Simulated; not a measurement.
# The cost of calculations on CH7Ge2

CH7Ge2 has 10 atoms, and is taken here with a charge of +1 and with spin multiplicity 3, which need not be its ground state. A run at the PBE0/def2-TZVPD level (208 basis functions) needed 29 s, on 2 threads of an Arm Neoverse V1.

Neighbour distances: Ge–Ge 2.64 Å, Ge–C 1.95 Å, Ge–H 1.52 to 1.77 Å, C–H 1.10 Å. Single point, run with an electronic-structure code. Settings: def2-TZVPD (208 functions); unrestricted. PBE0 took 29 s on 2 threads of an Arm Neoverse V1. Result: energy −4195.25419 hartree.

Another geometry was used too. Neighbour distances: Ge–Ge 2.64 Å, Ge–C 1.95 Å, Ge–H 1.52 to 1.76 Å, C–H 1.10 Å. Single point, run with an electronic-structure code. Settings: def2-SVP (113 functions); unrestricted; no search from other starts. r²SCAN-D4 took 6.0 s on 2 threads of an Arm Neoverse V1. Result: energy −4195.22806 hartree.

The PBE0/def2-TZVPD run was launched with `dft run input.yaml --threads 2 --pin off --max-ram 4350MiB --events-out events.jsonl --progress --plain --runs-dir runs`.

Times are wall-clock times, each measured once on a host shared with other jobs, which makes it rough. The times of the program are those of a development build of December 2026. Unless noted, its times include a search for a lower state from other starts. Results belong to these settings; their convergence is not shown here.
